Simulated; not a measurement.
# The cost of calculations on GeSiH3O

GeSiH3O (SMILES [SiH3][O+]=[Ge]) has 6 atoms, and is taken here with a charge of +1 and with spin multiplicity 1. A run at the CCSD(T)/def2-TZVPP level (163 basis functions) needed 2.5 min, on 1 thread of an AMD EPYC (Zen 3). Every run below took under five minutes.

Neighbour distances: Ge–O 1.69 Å, Si–O 1.76 Å, Si–H 1.47 Å. Single points, computed with an electronic-structure code. Each one ran with 1 thread of an AMD EPYC (Zen 3).
- PBE0 (def2-TZVPD, 164 functions; also forces): 15 s; energy −2442.87199 hartree, HOMO–LUMO gap 5.78 eV
- CCSD(T) (def2-TZVPP, 163 functions; 15 frozen orbitals): 2.5 min; energy −2441.36909 hartree, correlation energy −0.60219 hartree

No cost ratio is given, since the runs differ in settings.

Another geometry was used too. Neighbour distances: Ge–O 1.61 Å, Si–O 1.82 Å, Si–H 1.46 Å. Single point, computed with an electronic-structure code. Settings: def2-SVP (79 functions); no search from other starts. r²SCAN-D4 took 5.1 s on 1 thread of an AMD EPYC (Zen 3). Result: energy −2442.80326 hartree, HOMO–LUMO gap 5.00 eV.

The CCSD(T)/def2-TZVPP run was launched with `dft run input.yaml --threads 1 --pin off --max-ram 2610MiB --events-out events.jsonl --progress --plain --runs-dir runs`.

Each time is the wall time of a single run on a host shared with other jobs, which makes it rough. The times of the program are those of a development build of December 2026. Unless noted, its times include a search for a lower state from other starts. The results hold for the settings shown, and need not be converged.
